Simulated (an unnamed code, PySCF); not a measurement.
# Timings for C6H8: r²SCAN, CCSD(T) and more

C6H8 (SMILES C#CC1CC1C) has 14 atoms, and is taken here as neutral and with spin multiplicity 1. A run at the CCSD(T)/def2-SVP level (124 basis functions) finished in 30 s in the unnamed code, on 2 threads of an AMD EPYC (Zen 3).

Neighbour distances: C–C 1.22 to 1.52 Å, C–H 1.07 to 1.10 Å. Single points, computed with the unnamed code. Each run used 2 threads of an AMD EPYC (Zen 3).

| Method | Basis | Energy (hartree) | Correlation energy (hartree) | Wall time | Notes |
| --- | --- | --- | --- | --- | --- |
| MP2 | def2-TZVPP (298 functions) | −232.83276 | −0.97986 | 18 s | 6 frozen orbitals |
| CCSD(T) | def2-SVP (124 functions) | −232.49676 | −0.89552 | 30 s | 6 frozen orbitals |

No ratio is drawn from the two times, since the runs differ in settings.

Another geometry was used too. Neighbour distances: C–C 1.22 to 1.57 Å, C–H 1.05 to 1.12 Å. The geometry need not be a minimum. NMR calculation, run with PySCF 2.14.0 (with in-house routines). Settings: pcSseg-1 (142 functions); density fitting; PBE0. Result: mean C shielding 145.1 ppm, mean H shielding 29.89 ppm, HOMO–LUMO gap 7.84 eV.

Another geometry was used too. Neighbour distances: C–C 1.20 to 1.51 Å, C–H 1.05 to 1.09 Å. Single point, run with the unnamed code. Settings: def2-SVP (124 functions); no search from other starts. r²SCAN-D4 took 3.3 s on 2 threads of an AMD EPYC (Zen 3). Result: energy −233.03525 hartree, HOMO–LUMO gap 6.73 eV.

The CCSD(T)/def2-SVP run was launched with `dft run input.yaml --threads 2 --pin off --max-ram 5220MiB --events-out events.jsonl --progress --plain --runs-dir runs`.

Each time is the wall time of a single run on a host shared with other jobs, which makes it rough. The unnamed code was a development build of December 2026, and later builds may differ in speed. Unless noted, its times include a search for a lower state from other starts. Results belong to these settings; their convergence is not shown here.
